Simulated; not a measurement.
# How long does PBE0 take for Cd10H30Se10?

Cd10H30Se10 has 50 atoms, and is taken here as neutral and with spin multiplicity 3, which need not be its ground state. A run at the PBE0-D4/def2-TZVP level (1060 basis functions) needed 46 s, on one NVIDIA H100 GPU and 11 threads of an AMD EPYC 7R13 (Zen 3).

Neighbour distances include: Cd–Cd 3.21 to 3.25 Å, Cd–Se 2.65 to 3.20 Å, Cd–H 1.67 to 2.00 Å, Se–H 1.47 to 1.86 Å. No bond of normal length joins Cd10H24Se10, H2, H2 and H2, which come within 2.83 Å. Single points, run with an electronic-structure code. Settings: def2-TZVP (1060 functions); unrestricted; no search from other starts; density fitting; core potential. Hardware for each run: one NVIDIA H100 GPU and 11 threads of an AMD EPYC 7R13 (Zen 3).

| Method | Energy (hartree) | Wall time | Notes |
| --- | --- | --- | --- |
| PBE-D4 | −25707.73996 | 14 s | started from an earlier run |
| PBE0-D4 | −25708.40602 | 46 s |  |

No ratio is drawn from the two times, since the runs differ in settings.

The PBE0-D4 run was launched with `dft run in.yaml --threads 11 --pin off --events-out ev --progress --plain --max-ram 110592MiB --backend cuda --devices 0, --max-vram 75GiB`.

Each time is the wall time of a single run on a host shared with other jobs, which makes it rough. The program was a development build of December 2026, and later builds may differ in speed. Results belong to these settings; their convergence is not shown here.
